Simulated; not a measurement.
# The cost of calculations on Zn3SeF4

Zn3SeF4 has 8 atoms, and is taken here with a charge of −1 and with spin multiplicity 2. A run at the PBE0-D4/def2-TZVPD level (370 basis functions) took 22 s, on 4 threads of an Intel Xeon 6975P-C (Granite Rapids). Every run below took under a minute.

Neighbour distances: Zn–Se 2.39 to 2.41 Å, Zn–Zn 2.78 Å, Zn–F 1.75 to 2.02 Å. Single points, run with an electronic-structure code. Settings: def2-TZVPD (370 functions); unrestricted; no search from other starts. Each one ran with 4 threads of an Intel Xeon 6975P-C (Granite Rapids).
- PBE-D4 (started from an earlier run): 9.5 s; energy −8138.09419 hartree
- revPBE-D4 (started from an earlier run): 9.5 s; energy −8138.92764 hartree
- PBE0-D4: 22 s; energy −8138.21681 hartree

No ratio to PBE-D4 is drawn for PBE0-D4, since the runs differ in settings. The highest filled level lies above zero in at least one run, where the extra charge is then held only by the finite basis.

The PBE0-D4 run was launched with `dft run in.yaml --threads 4 --pin off --events-out ev --progress --plain --max-ram 8704MiB`.

Each time is the wall time of a single run on a host shared with other jobs, which makes it rough. The program was a development build of December 2026, and later builds may differ in speed. Results belong to these settings; their convergence is not shown here.
